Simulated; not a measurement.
# How long does HSE06 take for Cd49S48?

The system is a supercell of composition Cd49S48 with a charge of +1 per cell. A run at the HSE06 level (97 atoms, 1×1×1 shifted k mesh) finished in 3.2 min, on one NVIDIA GB200 GPU and 8 threads of an Arm Neoverse V2. Every run below took under five minutes.

Cell: 97 atoms, edges of 12.371, 14.284 and 13.421 Å, angles of 90°, 24.45 Å³ per atom. Single points with forces and populations, computed with an electronic-structure code. Settings: spin-polarised.
- PBE (plane waves to 420 eV with PAW; 1×1×1 shifted mesh; symmetry off; also analysis of states): 22 s on one NVIDIA H100 GPU and 4 threads of an AMD EPYC 7R13 (Zen 3); gap 0.16 eV, largest force 0.085 eV/Å, net moment 1.00 μB
- PBEsol (plane waves to 420 eV with PAW; 2×2×2 shifted mesh): 31 s on one NVIDIA H100 GPU and 4 threads of an AMD EPYC 7R13 (Zen 3); gap 0.13 eV, largest force 0.041 eV/Å, net moment 1.00 μB
- r²SCAN (plane waves to 500 eV with PAW; 1×1×1 shifted mesh; symmetry off; also analysis of states): 14 s on one NVIDIA GB200 GPU and 8 threads of an Arm Neoverse V2; gap 0.33 eV, largest force 0.088 eV/Å, net moment 1.00 μB
- HSE06 (plane waves to 420 eV with PAW; 1×1×1 shifted mesh; symmetry off; also analysis of states): 3.2 min on one NVIDIA GB200 GPU and 8 threads of an Arm Neoverse V2; largest force 0.070 eV/Å

No ratio to PBE is drawn for r²SCAN or HSE06, since the runs differ in hardware or settings. At one k point in this cell, the results of HSE06 may be off.

The HSE06 run was launched with `dft run in.yaml --threads 8 --pin off --max-ram 118750MiB --runs-dir r --events-out ev --progress --plain --backend cuda --devices 0, --max-vram 170GiB`.

Times are wall-clock times, each measured once on a host shared with other jobs, which makes it rough. Other jobs may have used the GPU too. The program was a development build of December 2026, and later builds may differ in speed. With spin, its times can include a search for a lower state. Gaps lie between the cell's highest filled and lowest empty level on the k mesh. The results hold for the settings shown, and need not be converged.
